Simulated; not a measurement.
# The cost of calculations on RbLi2N3H6

The system is a periodic cell of composition RbLi2N3H6. A run at the r²SCAN level (24 atoms, 5×4×4 k mesh) needed 1.8 min, on 1 thread of an Intel Xeon 6975P-C (Granite Rapids). Every run below took under five minutes.

Cell: 24 atoms, space group P1, edges of 5.376, 6.982 and 7.009 Å, angles of 101.6°, 90.1° and 90.2°, 10.74 Å³ per atom. Single points with forces, stress, populations and field gradients, run with an electronic-structure code. Settings: a 5×4×4 k mesh; no spin polarisation. Hardware for each run: 1 thread of an Intel Xeon 6975P-C (Granite Rapids).

| Method | Basis | Gap (eV) | Pressure (GPa) | Largest force (eV/Å) | Wall time | Notes |
| --- | --- | --- | --- | --- | --- | --- |
| PBE | PAW, 420 eV | 1.96 | −0.2 | 0.193 | 50 s |  |
| r²SCAN | PAW, 500 eV | 2.46 | −2.0 | 0.477 | 1.8 min | also fields on a grid |

No ratio is drawn from the two times, since the runs differ in settings.

The r²SCAN run was launched with `dft run input.yaml --threads 1 --pin off --max-ram 2560MiB --backend cpu --events-out ev --progress --plain --runs-dir out`.

Each time is the wall time of a single run on a host shared with other jobs, which makes it rough. The program was a development build of December 2026, and later builds may differ in speed. Gaps are read on the k mesh, which can miss the band edges. Results belong to these settings; their convergence is not shown here.
